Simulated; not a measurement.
# Timings for Zn3SnO: PBE and r²SCAN

The system is a crystal of composition Zn3SnO. A run at the r²SCAN level (10 atoms, 4×10×6 k mesh) finished in 2.4 min, on 1 thread of an Arm Neoverse V2. Every run below took under ten minutes.

Starting cell: 10 atoms, space group Pmma, edges of 10.712, 3.140 and 5.108 Å, angles of 90°, 17.18 Å³ per atom. Relaxation of cell and atoms, run with an electronic-structure code. Settings: plane waves to 420 eV with PAW; a 4×10×6 k mesh; no spin polarisation. PBE took 6.2 min on 1 thread of an Arm Neoverse V2. Result: relaxed volume 17.20 Å³/atom, no gap.

Another cell: 10 atoms, space group Pmma, edges of 10.810, 3.096 and 5.140 Å, angles of 90°, 17.20 Å³ per atom. Single point with forces and stress, run with an electronic-structure code. Settings: plane waves to 500 eV with PAW; a 4×10×6 k mesh; no spin polarisation. r²SCAN took 2.4 min on 1 thread of an Arm Neoverse V2. Result: no gap, pressure −3.5 GPa, largest force 0.087 eV/Å.

The r²SCAN run was launched with `dft run input.yaml --threads 1 --pin off --max-ram 2560MiB --backend cpu --events-out ev --progress --plain --runs-dir out`.

Times are wall-clock times, each measured once on a host shared with other jobs, which makes it rough. The times of the program are those of a development build of December 2026. The results hold for the settings shown, and need not be converged.
